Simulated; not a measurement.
What PBE and PBE0 cost for C2H4CuI

C2H4CuI has 8 atoms, and is taken here with a charge of −1 and with spin multiplicity 2. A run at the PBE0-D4/def2-TZVPD level (217 basis functions) needed 11 s, on 4 threads of an Arm Neoverse V1, building on an earlier run. Every run below took under a minute.

Neighbour distances: Cu–I 2.41 Å, Cu–C 2.04 Å, C–C 1.39 Å, C–H 1.10 Å. Single points, computed with an electronic-structure code. Settings: def2-TZVPD (217 functions); unrestricted; no search from other starts; core potential; started from an earlier run. Each one ran with 4 threads of an Arm Neoverse V1.

Method     Energy (hartree)  Wall time
PBE-D4     −2016.60344       6.5 s
r²SCAN-D4  −2017.01911       15 s
PBE0-D4    −2016.63213       11 s

No ratio to PBE-D4 is drawn for r²SCAN-D4 or PBE0-D4, because of a start from an earlier run. The highest filled level lies above zero in at least one run, where the extra charge is then held only by the finite basis.

The PBE0-D4 run was launched with:
    dft run in.yaml --threads 4 --pin off --events-out ev --progress --plain --max-ram 3916MiB

Each time is the wall time of a single run on a host shared with other jobs, which makes it rough. The times of the program are those of a development build of December 2026. Results belong to these settings; their convergence is not shown here.
